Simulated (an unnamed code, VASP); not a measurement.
# LaCu: results and run times by method

The system is a crystal of composition LaCu. A run at the r²SCAN level (2 atoms, 11×11×11 k mesh) finished in 2.6 min in VASP, with 1 MPI rank on an Intel Xeon Platinum 8375C (Ice Lake).

Starting cell: 2 atoms, space group Fm-3m, edges of 4.289 Å, angles of 60°, 27.90 Å³ per atom. Relaxation of cell and atoms, run with the unnamed code. Further output: fields on a grid. Settings: plane waves to 420 eV with PAW; a 16×16×16 k mesh; no spin polarisation; PBE. Result: relaxed volume 28.02 Å³/atom, no gap.

Another cell: 2 atoms, space group Fm-3m, edges of 3.762 Å, angles of 60°, 18.82 Å³ per atom. Single point, computed with VASP 6.6.1. Settings: plane waves to 660 eV with PAW (Cu, La); an 11×11×11 k mesh; no spin polarisation. r²SCAN took 2.6 min with 1 MPI rank on an Intel Xeon Platinum 8375C (Ice Lake). Result: no gap, pressure 34.9 GPa.

The time of r²SCAN includes a first step with PBE, which took 60 s.

Each step of the r²SCAN run was launched with `mpirun -np 1 vasp_std > vasp.out`.

Each time is the wall time of a single run on a host shared with other jobs, which makes it rough. Results belong to these settings; their convergence is not shown here.
